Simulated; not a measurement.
# Timings for CSeSi: HF and r²SCAN

CSeSi (SMILES [C+]#[Si][Se]) has 3 atoms, and is taken here with a charge of +1 and with spin multiplicity 2. A run at the r²SCAN-D4/def2-SVP level (64 basis functions) needed 12 s, on 1 thread of an AMD EPYC (Zen 3). Every run below took under a minute.

Neighbour distances: Si–Se 2.13 Å, Si–C 1.77 Å. Single points, computed with an electronic-structure code. Settings: unrestricted. Each run used 1 thread of an AMD EPYC (Zen 3).

| Method | Basis | Energy (hartree) | Wall time | Notes |
| --- | --- | --- | --- | --- |
| r²SCAN-D4 | def2-SVP (64 functions) | −2728.15396 | 12 s | no search from other starts |
| HF | STO-3G (32 functions) | −2696.16103 | 25 s |  |

No ratio is drawn from the two times, since the runs differ in settings. ⟨S²⟩ of the unrestricted determinant reaches 1.90, against 0.75 for a pure spin state. A busy host probably lengthened the run of HF/STO-3G.

The r²SCAN-D4/def2-SVP run was launched with `dft run input.yaml --threads 1 --pin off --max-ram 2610MiB --events-out events.jsonl --progress --plain --runs-dir runs`.

Times are wall-clock times, each measured once on a host shared with other jobs, which makes it rough. The program was a development build of December 2026, and later builds may differ in speed. Unless noted, its times include a search for a lower state from other starts. The results hold for the settings shown, and need not be converged.
